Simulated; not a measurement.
# What LDA and CCSD(T) cost for Si3NH6F

Si3NH6F (SMILES F[Si]N([SiH3])[SiH3]) has 11 atoms, and is taken here as neutral and with spin multiplicity 1. A run at the CCSD(T)/def2-TZVPP level (272 basis functions) took 2.9 min, on 4 threads of an Arm Neoverse V2. Every run below took under five minutes.

Neighbour distances: Si–F 1.63 Å, Si–N 1.72 to 1.76 Å, Si–H 1.48 to 1.49 Å. Single points, computed with an electronic-structure code. Each run used 4 threads of an Arm Neoverse V2.

| Method | Basis | Energy (hartree) | Correlation energy (hartree) | HOMO–LUMO gap (eV) | Dipole (D) | Wall time | Notes |
| --- | --- | --- | --- | --- | --- | --- | --- |
| LDA | def2-TZVPP (272 functions) | −1022.28011 | – | 3.70 | – | 1.4 s |  |
| BLYP-D4 | def2-TZVPP (272 functions) | −1026.86730 | – | 3.77 | – | 2.5 s |  |
| B97M-V | def2-TZVPP (272 functions) | −1026.61281 | – | 4.17 | – | 9.5 s |  |
| r²SCAN-D4 | def2-TZVPP (272 functions) | −1026.72705 | – | 4.05 | 1.25 | 6.0 s | also forces |
| HSE06-D4 | def2-TZVPP (272 functions) | −1026.32777 | – | 4.91 | – | 4.1 s |  |
| LC-ωPBE | def2-TZVPP (272 functions) | −1026.50910 | – | 10.47 | – | 3.0 s |  |
| PBE0-D4 | def2-TZVPP (272 functions) | −1026.35523 | – | 5.69 | – | 3.6 s |  |
| B2PLYP | def2-TZVPP (272 functions) | −1026.42474 | – | – | – | 6.5 s | 17 frozen orbitals |
| MP2 | def2-QZVPP (504 functions) | −1025.30457 | −0.87519 | – | – | 27 s | 17 frozen orbitals |
| RPA@PBE | def2-TZVPP (272 functions) | −1025.70286 | −1.38582 | – | – | 6.0 s | 17 frozen orbitals |
| CCSD(T) | def2-TZVPP (272 functions) | −1025.28735 | −0.89334 | – | – | 2.9 min | 17 frozen orbitals |

With matching settings and hardware, B2PLYP/def2-TZVPP took about 4.7 times as long as LDA/def2-TZVPP, RPA@PBE/def2-TZVPP about 4.3 times and CCSD(T)/def2-TZVPP about 130 times. No ratio to LDA/def2-TZVPP is drawn for r²SCAN-D4/def2-TZVPP or MP2/def2-QZVPP, since the runs differ in settings.

The CCSD(T)/def2-TZVPP run was launched with `dft run in.yaml --threads 4 --pin off --events-out ev --progress --plain --max-ram 10444MiB`.

Times are wall-clock times, each measured once on a shared host, where other jobs can slow it. The times of the program are those of a development build of December 2026. Unless noted, its times include a search for a lower state from other starts. Results belong to these settings; their convergence is not shown here.
